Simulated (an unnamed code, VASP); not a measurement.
# What r²SCAN cost for Li2AuI3

The system is a crystal of composition Li2AuI3. A relaxation of cell and atoms at the r²SCAN+rVV10 level (6 atoms, 6×6×2 k mesh) took 57 s in the unnamed code, on 2 threads of an Arm Neoverse V2.

Starting cell: 6 atoms, space group P-3m1, edges of 4.232, 4.232 and 10.128 Å, angles of 90°, 90° and 120°, 26.18 Å³ per atom. Relaxation of cell and atoms, computed with the unnamed code. Further output: fields on a grid. Settings: plane waves to 500 eV with PAW; a 6×6×2 k mesh; no spin polarisation. r²SCAN+rVV10 took 57 s on 2 threads of an Arm Neoverse V2. Result: relaxed volume 26.95 Å³/atom, gap 1.56 eV.

The cell is the same as at the start above. Single point with forces and stress, computed with VASP 6.6.1. Settings: plane waves to 750 eV with PAW (Au, I, Li_sv); a 6×6×2 k mesh; no spin polarisation; PBEsol with 1 MPI rank on an AMD EPYC (Zen 5). Result: gap 1.16 eV, pressure 0.0 GPa, largest force 0.008 eV/Å.

The r²SCAN+rVV10 run was launched with `dft run input.yaml --threads 2 --pin off --max-ram 2211MiB --backend cpu --events-out ev --progress --plain --runs-dir out`.

Times are wall-clock times, each measured once on a host shared with other jobs, which makes it rough. The unnamed code was a development build of December 2026, and later builds may differ in speed. Gaps are read on the k mesh, which can miss the band edges. Results belong to these settings; their convergence is not shown here.
